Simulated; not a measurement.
# What PBE and CCSD(T) cost for Be5Se4

Be5Se4 has 9 atoms, and is taken here as neutral and with spin multiplicity 1. A run at the CCSD(T)/def2-SVP level (173 basis functions) needed 2.3 min, on 4 threads of an Arm Neoverse V2, building on an earlier run.

Neighbour distances: Be–Se 2.03 to 2.04 Å, Be–Be 2.05 Å. Single points, computed with an electronic-structure code. Settings: no search from other starts. Each run used 4 threads of an Arm Neoverse V2.

| Method | Basis | Energy (hartree) | Correlation energy (hartree) | HOMO–LUMO gap (eV) | Dipole (D) | Wall time | Notes |
| --- | --- | --- | --- | --- | --- | --- | --- |
| PBE-D4 | def2-TZVP (287 functions) | −9678.70883 | – | 2.97 | – | 6.0 s | started from an earlier run |
| B97M-V | def2-TZVP (287 functions) | −9678.64747 | – | 3.24 | – | 25 s | started from an earlier run |
| r²SCAN-D4 | def2-TZVP (287 functions) | −9680.21583 | – | 3.39 | 0.83 | 16 s | started from an earlier run; also forces |
| HF | def2-TZVP (287 functions) | −9672.94099 | – | 9.83 | – | 18 s | started from an earlier run |
| B3LYP-D4 | 6-31G (153 functions) | −9679.00638 | – | 4.40 | – | 4.7 s |  |
| HSE06-D4 | def2-TZVP (287 functions) | −9679.05624 | – | 3.96 | – | 15 s | started from an earlier run |
| PBE0-D4 | def2-TZVP (287 functions) | −9679.05055 | – | 4.71 | – | 17 s | started from an earlier run |
| MP2 | def2-TZVP (287 functions) | −9674.31617 | −1.37511 | – | – | 16 s | 36 frozen orbitals; started from an earlier run |
| RPA@PBE | def2-TZVP (287 functions) | −9675.01162 | −2.16364 | – | – | 17 s | 36 frozen orbitals; started from an earlier run |
| CCSD(T) | def2-SVP (173 functions) | −9672.75697 | −1.09195 | – | – | 2.3 min | 36 frozen orbitals; started from an earlier run |

No ratio to PBE-D4/def2-TZVP is drawn for the higher levels, because of different settings or a start from an earlier run.

The CCSD(T)/def2-SVP run was launched with `dft run in.yaml --threads 4 --pin off --events-out ev --progress --plain --max-ram 4787MiB`.

Each time is the wall time of a single run on a host shared with other jobs, which makes it rough. The times of the program are those of a development build of December 2026. Results belong to these settings; their convergence is not shown here.
